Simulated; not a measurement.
# SiN2H8: results and run times by method

SiN2H8 has 11 atoms, and is taken here as neutral and with spin multiplicity 1. A run at the CCSD(T)/def2-TZVPP level (216 basis functions) finished in 44 s, on 4 threads of an Arm Neoverse V1. Every run below took under a minute.

Neighbour distances: Si–N 1.74 Å, Si–H 1.48 to 1.49 Å, N–H 1.01 Å. No bond of normal length joins SiNH5 and NH3, which come within 2.82 Å. The geometry need not be a minimum. Single points, computed with an electronic-structure code. Each one ran with 4 threads of an Arm Neoverse V1.

| Method | Basis | Energy (hartree) | Correlation energy (hartree) | HOMO–LUMO gap (eV) | Wall time | Notes |
| --- | --- | --- | --- | --- | --- | --- |
| BLYP-D4 | def2-TZVPP (216 functions) | −403.84550 | – | – | 1.2 s |  |
| PBE-D4 | def2-TZVPP (216 functions) | −403.59121 | – | – | 1.2 s |  |
| B97M-V | def2-TZVPP (216 functions) | −403.79267 | – | – | 4.7 s |  |
| r²SCAN-D4 | def2-TZVPP (216 functions) | −403.79370 | – | – | 2.1 s |  |
| HF | STO-3G (27 functions) | −397.70127 | – | – | 0.10 s |  |
| B3LYP-D4 | def2-TZVPP (216 functions) | −403.92999 | – | – | 1.4 s |  |
| PBE0-D4 | def2-TZVPP (216 functions) | −403.63290 | – | 7.54 | 1.5 s |  |
| ωB97M-V | def2-TZVPP (216 functions) | −403.80116 | – | – | 4.6 s |  |
| PBE-QIDH | def2-TZVPP (216 functions) | −403.53291 | – | – | 2.9 s | 7 frozen orbitals |
| MP2 | def2-QZVPP (424 functions) | −403.22026 | −0.63434 | – | 11 s | 7 frozen orbitals |
| RPA@PBE | def2-TZVPP (216 functions) | −403.55155 | −1.01804 | – | 3.3 s | 7 frozen orbitals |
| CCSD(T) | def2-TZVPP (216 functions) | −403.22605 | −0.65546 | – | 44 s | 7 frozen orbitals |

On like hardware and at like settings, PBE-QIDH/def2-TZVPP took about 2.4 times as long as PBE-D4/def2-TZVPP, RPA@PBE/def2-TZVPP about 2.7 times and CCSD(T)/def2-TZVPP about 36 times. No ratio to PBE-D4/def2-TZVPP is drawn for MP2/def2-QZVPP, since the runs differ in settings.

The CCSD(T)/def2-TZVPP run was launched with `dft run in.yaml --threads 4 --pin off --events-out ev --progress --plain --max-ram 9574MiB`.

Each time is the wall time of a single run on a host shared with other jobs, which makes it rough. The program was a development build of December 2026, and later builds may differ in speed. Unless noted, its times include a search for a lower state from other starts. The results hold for the settings shown, and need not be converged.
